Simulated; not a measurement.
CBrS2: results and run times by method

CBrS2 (SMILES S=C=S.[Br-]) has 4 atoms, and is taken here with a charge of −1 and with spin multiplicity 1. A run at the CCSD(T)/def2-TZVPPD level (196 basis functions) finished in 62 s, on 4 threads of an Arm Neoverse V1. Every run below took under five minutes.

Neighbour distances: C–S 1.54 to 1.58 Å. No bond of normal length joins Br and CS2, which come within 3.12 Å. Single points, run with an electronic-structure code. Each run used 4 threads of an Arm Neoverse V1.

Method     Basis                        Energy (hartree)  Correlation energy (hartree)  HOMO–LUMO gap (eV)  Wall time  Notes
PBE-D4     def2-TZVPPD (196 functions)  −3408.02564       –                             –                   1.6 s
revPBE-D4  def2-TZVPPD (196 functions)  −3408.43102       –                             –                   1.6 s
B97M-V     def2-TZVPPD (196 functions)  −3408.12295       –                             –                   6.0 s
r²SCAN-D4  def2-TZVPPD (196 functions)  −3408.69983       –                             –                   3.7 s
HF         STO-3G (41 functions)        −3368.25524       –                             –                   0.15 s
B3LYP-D4   def2-TZVPPD (196 functions)  −3408.85784       –                             –                   2.3 s
HSE06-D4   def2-TZVPPD (196 functions)  −3408.15187       –                             –                   2.5 s
PBE0-D4    def2-TZVPPD (196 functions)  −3408.16335       –                             3.50                2.4 s
B2PLYP     def2-TZVPPD (196 functions)  −3408.12262       –                             –                   4.2 s      20 frozen orbitals
MP2        def2-QZVPPD (319 functions)  −3406.66857       −1.14764                      –                   9.5 s      20 frozen orbitals
CCSD(T)    def2-TZVPPD (196 functions)  −3406.30156       −0.85182                      –                   62 s       20 frozen orbitals

On like hardware and at like settings, PBE0-D4/def2-TZVPPD took about 1.6 times as long as PBE-D4/def2-TZVPPD, B2PLYP/def2-TZVPPD about 2.7 times and CCSD(T)/def2-TZVPPD about 40 times. No ratio to PBE-D4/def2-TZVPPD is drawn for MP2/def2-QZVPPD, since the runs differ in settings.

The CCSD(T)/def2-TZVPPD run was launched with:
    dft run in.yaml --threads 4 --pin off --events-out ev --progress --plain --max-ram 9574MiB

Each time is the wall time of a single run on a shared host, where other jobs can slow it. The times of the program are those of a development build of December 2026. Unless noted, its times include a search for a lower state from other starts. The results hold for the settings shown, and need not be converged.
